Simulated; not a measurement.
# Timings for GeSi3H10S: r²SCAN, CCSD(T) and more

GeSi3H10S (SMILES [SiH3][SiH2][SiH](S)[GeH3]) has 15 atoms, and is taken here as neutral and with spin multiplicity 1. A run at the CCSD(T)/def2-SVP level (154 basis functions) finished in 36 s, on 2 threads of an Intel Xeon at 2.7 GHz. Every run below took under a minute.

Neighbour distances include: Ge–Si 2.39 Å, Si–S 2.18 Å, Si–Si 2.35 Å, Ge–H 1.54 Å. Single points, computed with an electronic-structure code. Hardware for each run: 2 threads of an Intel Xeon at 2.7 GHz.

| Method | Basis | Energy (hartree) | Correlation energy (hartree) | Wall time | Notes |
| --- | --- | --- | --- | --- | --- |
| MP2 | def2-TZVPP (356 functions) | −3346.40800 | −0.82309 | 23 s | 29 frozen orbitals |
| CCSD(T) | def2-SVP (154 functions) | −3345.65403 | −0.77925 | 36 s | 29 frozen orbitals |

No cost ratio is given, since the runs differ in settings.

Another geometry was used too. Neighbour distances include: Ge–Si 2.36 Å, Si–S 2.18 Å, Si–Si 2.32 to 2.33 Å, Ge–H 1.50 Å. Single point, computed with an electronic-structure code. Settings: def2-SVP (154 functions); no search from other starts. r²SCAN-D4 took 3.3 s on 2 threads of an Intel Xeon at 2.7 GHz. Result: energy −3348.92931 hartree, HOMO–LUMO gap 4.61 eV.

The CCSD(T)/def2-SVP run was launched with `dft run input.yaml --threads 2 --pin off --max-ram 5220MiB --events-out events.jsonl --progress --plain --runs-dir runs`.

Each time is the wall time of a single run on a host shared with other jobs, which makes it rough. The times of the program are those of a development build of December 2026. Unless noted, its times include a search for a lower state from other starts. The results hold for the settings shown, and need not be converged.
